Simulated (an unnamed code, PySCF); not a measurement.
What r²SCAN cost for C3H12GaNO

C3H12GaNO has 18 atoms, and is taken here as neutral and with spin multiplicity 1.

Neighbour distances include: Ga–O 2.14 Å, Ga–N 2.23 Å, Ga–C 2.01 Å, C–O 1.41 to 1.47 Å. Single points, computed with the unnamed code. Hardware for each run: 4 threads of an Arm Neoverse V1.

Method     Basis                     Energy (hartree)  Wall time  Notes
r²SCAN-D4  def2-SVP (162 functions)  −2175.75143       2.8 s      no search from other starts
HF         STO-3G (55 functions)     −2147.65553       0.30 s

No ratio is drawn from the two times, since the runs differ in settings.

Another geometry was used too. Neighbour distances include: Ga–O 2.14 Å, Ga–N 2.24 Å, Ga–C 2.01 Å, C–O 1.41 to 1.47 Å. NMR calculation with field gradients and fields on a grid, computed with PySCF 2.14.0 (with in-house routines). Settings: pcSseg-1 (186 functions); density fitting; PBE0. Result: mean C shielding 134.8 ppm, mean H shielding 29.12 ppm, HOMO–LUMO gap 6.94 eV.

The r²SCAN-D4/def2-SVP run was launched with:
    dft run input.yaml --threads 4 --pin off --max-ram 7830MiB --events-out events.jsonl --progress --plain --runs-dir runs

Times are wall-clock times, each measured once on a shared host, where other jobs can slow it. The unnamed code was a development build of December 2026, and later builds may differ in speed. Unless noted, its times include a search for a lower state from other starts. The results hold for the settings shown, and need not be converged.
